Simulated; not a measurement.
# SiNH4O at 3 levels of theory: results, times and hardware

SiNH4O (SMILES N[SiH2][O]) has 7 atoms, and is taken here as neutral and with spin multiplicity 2. A run at the PBE0/def2-TZVPD level (156 basis functions) took 27 s, on 1 thread of an AMD EPYC (Zen 3).

Neighbour distances: Si–O 1.52 Å, Si–N 1.75 Å, Si–H 1.49 Å, N–H 1.00 Å. Single points, run with an electronic-structure code. Settings: unrestricted. Hardware for each run: 1 thread of an Arm Neoverse V2.

| Method | Basis | Energy (hartree) | Wall time | Notes |
| --- | --- | --- | --- | --- |
| r²SCAN-D4 | def2-SVP (66 functions) | −421.54168 | 2.2 s | no search from other starts |
| HF | STO-3G (23 functions) | −415.45232 | 0.18 s |  |

No cost ratio is given, since the runs differ in settings.

Another geometry was used too. Neighbour distances: Si–O 1.61 Å, Si–N 1.82 Å, Si–H 1.54 Å, N–H 1.03 Å. Single point, computed with an electronic-structure code. Settings: def2-TZVPD (156 functions); unrestricted. PBE0 took 27 s on 1 thread of an AMD EPYC (Zen 3). Result: energy −421.64327 hartree.

The PBE0/def2-TZVPD run was launched with `dft run input.yaml --threads 1 --pin off --max-ram 2610MiB --events-out events.jsonl --progress --plain --runs-dir runs`.

Each time is the wall time of a single run on a host shared with other jobs, which makes it rough. The program was a development build of December 2026, and later builds may differ in speed. Unless noted, its times include a search for a lower state from other starts. Results belong to these settings; their convergence is not shown here.
